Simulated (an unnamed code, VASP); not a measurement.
# How long does HSE06 take for Al16NO24?

The system is a supercell of composition Al16NO24. A run at the HSE06 level (41 atoms, 1×1×1 shifted k mesh) finished in 47 s in the unnamed code, on 8 threads of an Arm Neoverse V2.

Cell: 41 atoms, edges of 5.181, 10.361 and 10.361 Å, angles of 55.3°, 8.54 Å³ per atom. Single points with forces, computed with the unnamed code. Settings: spin-polarised; total moment held. Each one ran with 8 threads of an Arm Neoverse V2.

| Method | Basis | k mesh | Gap (eV) | Largest force (eV/Å) | Net moment (μB) | Wall time |
| --- | --- | --- | --- | --- | --- | --- |
| LDA | PAW (an earlier set), 420 eV | 1×1×1 shifted | 1.06 | 0.594 | 1.00 | 3.3 s |
| PBE | PAW (an earlier set), 420 eV | 2×2×2 shifted | 1.31 | 0.021 | 1.00 | 10 s |
| r²SCAN | PAW (an earlier set), 500 eV | 1×1×1 shifted | 2.06 | 0.375 | 1.00 | 7.5 s |
| HSE06 | PAW (an earlier set), 420 eV | 1×1×1 shifted | 3.41 | 1.123 | 1.00 | 47 s |

No ratio to PBE is drawn for r²SCAN or HSE06, since the runs differ in settings. The gap is 2.35 eV wider with HSE06 than with LDA.

Cell: 41 atoms, edges of 5.181, 10.361 and 10.361 Å, angles of 55.3°, 8.54 Å³ per atom. Its atoms' positions may differ from those above. Single points with forces, stress and populations, run with VASP 6.6.1. Settings: plane waves to 520 eV with PAW (Al, N, O); a 1×1×1 k mesh; spin-polarised; total moment held.

| Method | Pressure (GPa) | Largest force (eV/Å) | Net moment (μB) | Hardware | Notes |
| --- | --- | --- | --- | --- | --- |
| PBE | 11.0 | 0.035 | 1.00 | 1 MPI rank, AMD EPYC (Zen 5) | also fields on a grid |
| PBE0 | 2.6 | 0.404 | 1.00 | 1 × NVIDIA H100 + 1 MPI rank, AMD EPYC 7R13 (Zen 3) | PRECFOCK = Fast |

The HSE06 run was launched with `dft run input.yaml --threads 8 --pin off --max-ram 19783MiB --backend cpu --events-out ev --progress --plain --runs-dir out`.

Times are wall-clock times, each measured once on a shared host, where other jobs can slow it. The unnamed code was a development build of December 2026, and later builds may differ in speed. With spin, its times can include a search for a lower state. Gaps lie between the cell's highest filled and lowest empty level on the k mesh. The 1×1×1 and 2×2×2 meshes are coarse, and a denser one would cost more. Results belong to these settings; their convergence is not shown here.
